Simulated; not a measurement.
# Si2H4 at 14 levels of theory: results, times and hardware

Si2H4 has 6 atoms, and is taken here as neutral and with spin multiplicity 3, which need not be its ground state. A run at the CCSDT(Q)/cc-pVDZ level (56 basis functions) needed 2.7 min, on 1 thread of an Arm Neoverse V2. Every run below took under five minutes.

Neighbour distances: Si–H 1.48 to 1.68 Å. No bond of normal length joins SiH3 and SiH, which come within 2.09 Å. The geometry need not be a minimum. Single points, computed with an electronic-structure code. Each one ran with 1 thread of an Arm Neoverse V2.

| Method | Basis | Energy (hartree) | Correlation energy (hartree) | Wall time | Notes |
| --- | --- | --- | --- | --- | --- |
| PBE | cc-pVDZ (56 functions) | −580.90417 | – | 40 s | unrestricted |
| r²SCAN | cc-pVDZ (56 functions) | −581.15096 | – | 2.5 min | unrestricted |
| HF | cc-pVDZ (56 functions) | −580.03639 | – | 4.6 s | unrestricted |
| B3LYP | cc-pVDZ (56 functions) | −581.25520 | – | 56 s | unrestricted |
| PBE0 | cc-pVDZ (56 functions) | −580.95922 | – | 78 s | unrestricted |
| ωB97M-V | cc-pVDZ (56 functions) | −581.14180 | – | 63 s | unrestricted |
| B2PLYP | cc-pVDZ (56 functions) | −580.94381 | – | 99 s | 10 frozen orbitals; unrestricted |
| RPA@PBE | cc-pVDZ (56 functions) | −580.40295 | −0.40066 | 64 s | 10 frozen orbitals; unrestricted |
| MRCISD+Q(4,4) | cc-pVDZ (56 functions) | −580.26353 | – | 5.0 s | frozen core; restricted open-shell |
| CCSD(T) | cc-pVDZ (56 functions) | −580.26252 | −0.22869 | 71 s | 10 frozen orbitals; unrestricted |
| CCSDT | STO-3G (22 functions) | −573.41398 | −0.09339 | 2.2 s | 10 frozen orbitals; unrestricted; density fitting; also forces |
| CCSDT(Q) | cc-pVDZ (56 functions) | −580.26482 | −0.23100 | 2.7 min | 10 frozen orbitals; unrestricted |
| full CI | STO-3G (22 functions) | −573.41354 | – | 4.4 s | 10 frozen orbitals; restricted open-shell; no search from other starts; also forces |

No ratio to PBE/cc-pVDZ is drawn for the higher levels, because of different settings or searches for a lower state. Some correlated runs don't start from the lowest Hartree–Fock determinant. ⟨S²⟩ of the unrestricted determinant reaches 2.25, against 2.00 for a pure spin state. CCSDT(Q)/cc-pVDZ lies 2.30 millihartree below CCSD(T)/cc-pVDZ. The T1 diagnostic reaches 0.045, so coupled cluster is less dependable here than usual.

Another geometry was used too. Neighbour distances: Si–H 1.48 to 1.56 Å. No bond of normal length joins SiH3 and SiH, which come within 2.21 Å. The geometry need not be a minimum. Single points, computed with an electronic-structure code. Settings: cc-pVDZ (56 functions); unrestricted. Hardware for each run: 1 thread of an Arm Neoverse V2.

| Method | Energy (hartree) | Correlation energy (hartree) | Wall time | Notes |
| --- | --- | --- | --- | --- |
| PBE | −580.89771 | – | 41 s |  |
| MP2 | −580.20469 | −0.16627 | 15 s | 10 frozen orbitals |

No cost ratio is given, since the runs differ in settings.

The CCSDT(Q)/cc-pVDZ run was launched with `dft run in.yaml --threads 1 --pin off --events-out ev --progress --plain --max-ram 2393MiB`.

Times are wall-clock times, each measured once on a host shared with other jobs, which makes it rough. The program was a development build of December 2026, and later builds may differ in speed. Unless noted, its times include a search for a lower state from other starts. Results belong to these settings; their convergence is not shown here.
